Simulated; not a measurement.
# C2H8O4Ti: results and run times by method

C2H8O4Ti has 15 atoms, and is taken here with a charge of −1 and with spin multiplicity 2. A run at the PBE0-D4/def2-TZVPD level (354 basis functions) took 8.0 s, on one NVIDIA H100 GPU and 2 threads of an AMD EPYC 7R13 (Zen 3). Every run below took under ten seconds.

Neighbour distances: Ti–O 1.79 to 1.82 Å, C–O 1.40 Å, O–H 0.97 Å, C–H 1.11 to 1.12 Å. Single points, run with an electronic-structure code. Settings: def2-TZVPD (354 functions); unrestricted; no search from other starts. Each one ran with one NVIDIA H100 GPU and 2 threads of an AMD EPYC 7R13 (Zen 3).
- PBE-D4 (started from an earlier run): 8.5 s; energy −1231.12973 hartree
- CAM-B3LYP-D4 (started from an earlier run): 8.5 s; energy −1231.64719 hartree
- PBE0-D4: 8.0 s; energy −1231.12574 hartree

No ratio to PBE-D4 is drawn for CAM-B3LYP-D4 or PBE0-D4, because of different settings or a start from an earlier run. The highest filled level lies above zero in at least one run, where the extra charge is then held only by the finite basis.

The PBE0-D4 run was launched with `dft run in.yaml --threads 2 --pin off --events-out ev --progress --plain --max-ram 31744MiB --backend cuda --devices 0, --max-vram 18GiB`.

Times are wall-clock times, each measured once on a shared host, where other jobs can slow it. Other jobs may have used the GPU too. The times of the program are those of a development build of December 2026. The results hold for the settings shown, and need not be converged.
